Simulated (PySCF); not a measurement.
# Timings for C7H7BO3: WP04 and PBE0

C7H7BO3 (SMILES [BH2-]1OC=C(c2ccco2)C=[O+]1) has 18 atoms, and is taken here as neutral and with spin multiplicity 1. An NMR calculation at the PBE0/pcSseg-1 level (222 basis functions) took 43 s in PySCF, on 1 thread of an Arm Neoverse V2. Every run below took under five minutes.

Neighbour distances include: C–O 1.26 to 1.35 Å, B–O 1.53 to 1.54 Å, C–C 1.36 to 1.45 Å, C–H 1.09 to 1.10 Å. NMR calculations, run with PySCF 2.14.0 (with in-house routines). Settings: density fitting. Hardware for each run: 1 thread of an Arm Neoverse V2.
- PBE0 (pcSseg-1, 222 functions; continuum solvent, chloroform): 43 s; mean C shielding 42.4 ppm, mean H shielding 24.72 ppm, HOMO–LUMO gap 3.65 eV
- WP04 (pcSseg-2, 494 functions): 3.2 min; mean C shielding 25.6 ppm, mean H shielding 25.42 ppm, HOMO–LUMO gap 2.68 eV

No ratio is drawn from the two times, since the runs differ in settings.

Times are wall-clock times, each measured once on a shared host, where other jobs can slow it. Results belong to these settings; their convergence is not shown here.
